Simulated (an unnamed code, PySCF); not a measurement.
C4H12BP at 3 levels of theory: results, times and hardware

C4H12BP (SMILES CC(C)(C)BP) has 18 atoms, and is taken here as neutral and with spin multiplicity 1. An NMR calculation at the PBE0/pcSseg-1 level (169 basis functions) finished in 38 s in PySCF, on 1 thread of an Arm Neoverse N1.

Neighbour distances include: B–P 1.88 Å, C–C 1.53 to 1.54 Å, B–C 1.58 Å, P–H 1.42 Å. NMR calculations, computed with PySCF 2.14.0 (with in-house routines). Settings: pcSseg-1 (169 functions); density fitting. Hardware for each run: 1 thread of an Arm Neoverse N1.

Method  Mean C shielding (ppm)  Mean H shielding (ppm)  HOMO–LUMO gap (eV)  Wall time  Notes
KT2     154.0                   29.19                   3.96                52 s
PBE0    156.7                   29.25                   6.00                38 s       continuum solvent, dimethylsulfoxide

No cost ratio is given, since the runs differ in settings.

Another geometry was used too. Neighbour distances include: B–P 1.86 Å, C–C 1.53 to 1.54 Å, B–C 1.59 Å, P–H 1.38 Å. Single point, computed with the unnamed code. Settings: def2-SVP (148 functions); no search from other starts. r²SCAN-D4 result: energy −525.45051 hartree, HOMO–LUMO gap 4.51 eV.

The r²SCAN-D4/def2-SVP run was launched with:
    dft run input.yaml --threads 2 --pin off --max-ram 5220MiB --events-out events.jsonl --progress --plain --runs-dir runs

Each time is the wall time of a single run on a host shared with other jobs, which makes it rough. The results hold for the settings shown, and need not be converged.
